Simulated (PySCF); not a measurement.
# The cost of calculations on C7H10O

C7H10O (SMILES O=CC1CCC2CC12) has 18 atoms, and is taken here as neutral and with spin multiplicity 1. A run at the PBE0/def2-SVP level (162 basis functions) finished in 11 s in PySCF, on 1 thread of an Arm Neoverse V2. Every run below took under a minute.

Neighbour distances: C–O 1.20 Å, C–C 1.50 to 1.54 Å, C–H 1.08 to 1.11 Å. NMR calculation, run with PySCF 2.14.0 (with in-house routines). Settings: pcSseg-1 (186 functions); density fitting; continuum solvent, water. WP04 took 28 s on 1 thread of an Arm Neoverse V2. Result: mean C shielding 119.9 ppm, mean H shielding 29.65 ppm, HOMO–LUMO gap 5.61 eV.

The geometry is the same as above. Single point, run with PySCF 2.14.0 (with in-house routines). Settings: def2-SVP (162 functions); density fitting; continuum solvent, water. PBE0 took 11 s on 1 thread of an Arm Neoverse V2. Result: energy −347.30335 hartree, HOMO–LUMO gap 6.78 eV, dipole 3.56 D.

Each time is the wall time of a single run on a shared host, where other jobs can slow it. The results hold for the settings shown, and need not be converged.
